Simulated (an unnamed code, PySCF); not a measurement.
How long does PBE0 take for C2H10GeOSi?

C2H10GeOSi (SMILES CCO[SiH2][GeH3]) has 15 atoms, and is taken here as neutral and with spin multiplicity 1. An NMR calculation at the PBE0/pcSseg-1 level (166 basis functions) finished in 31 s in PySCF, on 1 thread of an Arm Neoverse V1.

Neighbour distances include: Ge–Si 2.34 Å, Si–O 1.61 Å, C–O 1.40 Å, C–C 1.52 Å. Single points, computed with the unnamed code. Hardware for each run: 4 threads of an Arm Neoverse V1.

Method     Basis                     Energy (hartree)  Notes
r²SCAN-D4  def2-SVP (142 functions)  −2523.37010       no search from other starts
HF         STO-3G (52 functions)     −2491.88095

Neighbour distances include: Ge–Si 2.34 Å, Si–O 1.61 Å, C–O 1.40 Å, C–C 1.52 Å. NMR calculation with field gradients and fields on a grid, computed with PySCF 2.14.0 (with in-house routines). Settings: pcSseg-1 (166 functions); density fitting. PBE0 took 31 s on 1 thread of an Arm Neoverse V1. Result: mean C shielding 144.3 ppm, mean H shielding 28.55 ppm, HOMO–LUMO gap 7.53 eV.

The r²SCAN-D4/def2-SVP run was launched with:
    dft run input.yaml --threads 4 --pin off --max-ram 7830MiB --events-out events.jsonl --progress --plain --runs-dir runs

Times are wall-clock times, each measured once on a host shared with other jobs, which makes it rough. The unnamed code was a development build of December 2026. Results belong to these settings; their convergence is not shown here.
